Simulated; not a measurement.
# What PBE and CCSD(T) cost for CH6AlFO2Si

CH6AlFO2Si (SMILES [OH][AlH][CH2]O[SiH2]F) has 12 atoms, and is taken here as neutral and with spin multiplicity 1. A run at the CCSD(T)/def2-TZVPP level (292 basis functions) took 4.4 s, on one NVIDIA H100 GPU and 2 threads of an AMD EPYC 7R13 (Zen 3).

Neighbour distances include: Si–F 1.60 Å, Si–O 1.62 Å, Al–O 1.69 Å, Al–C 1.98 Å. Single points, run with an electronic-structure code. Hardware for each run: one NVIDIA H100 GPU and 2 threads of an AMD EPYC 7R13 (Zen 3).

| Method | Basis | Energy (hartree) | Correlation energy (hartree) | HOMO–LUMO gap (eV) | Dipole (D) | Wall time | Notes |
| --- | --- | --- | --- | --- | --- | --- | --- |
| PBE-D4 | def2-TZVPP (292 functions) | −823.62312 | – | 4.58 | 0.63 | 3.1 s | also forces |
| r²SCAN-D4 | def2-TZVPP (292 functions) | −824.03020 | – | 5.18 | 0.63 | 3.5 s | also forces |
| B3LYP-D4 | def2-TZVPP (292 functions) | −824.28587 | – | 6.27 | 0.60 | 3.2 s | also forces |
| PBE0-D4 | def2-TZVPP (292 functions) | −823.68031 | – | 6.70 | – | 2.8 s |  |
| ωB97X-V | def2-TZVPP (292 functions) | −824.03891 | – | 10.98 | – | 2.7 s |  |
| B2PLYP | def2-TZVPP (292 functions) | −823.80205 | – | – | – | 2.8 s | 14 frozen orbitals |
| MP2 | def2-QZVPP (548 functions) | −822.89709 | −1.18656 | – | – | 4.5 s | 14 frozen orbitals |
| CCSD(T) | def2-TZVPP (292 functions) | −822.84988 | −1.17056 | – | – | 4.4 s | 14 frozen orbitals |

No ratio to PBE-D4/def2-TZVPP is drawn for the higher levels, because of different settings or a GPU on a shared host.

The CCSD(T)/def2-TZVPP run was launched with `dft run in.yaml --threads 2 --pin off --events-out ev --progress --plain --max-ram 20480MiB --backend cuda --devices 0, --max-vram 18GiB`.

Times are wall-clock times, each measured once on a host shared with other jobs, which makes it rough. Other jobs may have used the GPU too. The program was a development build of December 2026, and later builds may differ in speed. Unless noted, its times include a search for a lower state from other starts. The results hold for the settings shown, and need not be converged.
